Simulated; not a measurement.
# TiHSeCl3 at 2 levels of theory: results, times and hardware

TiHSeCl3 has 6 atoms, and is taken here with a charge of −1 and with spin multiplicity 2. A run at the B2GP-PLYP/pcseg-2 level (215 basis functions) took 92 s, on 4 threads of an Arm Neoverse V1. Every run below took under five minutes.

Neighbour distances: Ti–Se 2.38 Å, Ti–Cl 2.15 to 2.16 Å, Se–H 1.48 Å. Single point, run with an electronic-structure code. Settings: def2-TZVPD (252 functions); unrestricted; no search from other starts. PBE0 took 46 s on 2 threads of an Arm Neoverse V1. Result: energy −4631.66002 hartree.

Another geometry was used too. Neighbour distances: Ti–Se 2.30 Å, Ti–Cl 2.11 to 2.28 Å, Se–H 1.42 Å. The geometry need not be a minimum. Single point, computed with an electronic-structure code. Settings: pcseg-2 (215 functions); unrestricted. B2GP-PLYP (29 frozen orbitals) took 92 s on 4 threads of an Arm Neoverse V1. Result: energy −4631.33860 hartree.

The B2GP-PLYP/pcseg-2 run was launched with `dft run in.yaml --threads 4 --pin off --events-out ev --progress --plain --max-ram 11315MiB`.

Each time is the wall time of a single run on a host shared with other jobs, which makes it rough. The times of the program are those of a development build of December 2026. Unless noted, its times include a search for a lower state from other starts. Results belong to these settings; their convergence is not shown here.
